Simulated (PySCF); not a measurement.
# The cost of calculations on PrH2OCl3

PrH2OCl3 has 7 atoms, and is taken here with a charge of +1 and with spin multiplicity 1. A run at the TPSS level (108 basis functions) took 12 s in PySCF, on 2 threads of an Arm Neoverse V1, building on an earlier run. Every run below took under a minute.

Neighbour distances: Pr–Cl 2.42 Å, Pr–O 2.38 Å, O–H 0.97 Å. Single points with forces, run with PySCF 2.14.0. Settings: Pr lcecp-2-SVP with ECP47, Cl def2-SVP, O def2-SVP, H def2-SVP (108 functions); density fitting; one f electron in the core, outside the multiplicity; started from an earlier run. Each one ran with 2 threads of an Arm Neoverse V1.

| Method | Energy (hartree) | HOMO–LUMO gap (eV) | Wall time |
| --- | --- | --- | --- |
| revPBE | −1495.58329 | 4.38 | 9.3 s |
| TPSS | −1495.89504 | 4.55 | 12 s |

No ratio is drawn from the two times, because of a start from an earlier run.

The TPSS run was launched with `OMP_NUM_THREADS=2 python run.py`.

Times are wall-clock times, each measured once on a shared host, where other jobs can slow it. The results hold for the settings shown, and need not be converged.
